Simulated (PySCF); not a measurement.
The cost of calculations on Pt2

Pt2 has 2 atoms, and is taken here as neutral and with spin multiplicity 3, which need not be its ground state. A run at the ωB97X level (64 basis functions) finished in 2.7 s in PySCF, on 2 threads of an Arm Neoverse V1, building on an earlier run. Every run below took under ten seconds.

Neighbour distances: Pt–Pt 2.36 Å. Single points with forces, run with PySCF 2.14.0. Settings: Pt def2-SVP with ECP60 (64 functions); unrestricted; density fitting; started from an earlier run. Each run used 2 threads of an Arm Neoverse V1.

Method  Energy (hartree)  Wall time
BLYP    −238.61799        1.7 s
BP86    −238.91899        1.6 s
r²SCAN  −238.72562        2.6 s
ωB97X   −238.62386        2.7 s

No ratio to BLYP is drawn for r²SCAN or ωB97X, because of a start from an earlier run.

The ωB97X run was launched with:
    OMP_NUM_THREADS=2 python run.py

Each time is the wall time of a single run on a host shared with other jobs, which makes it rough. Results belong to these settings; their convergence is not shown here.
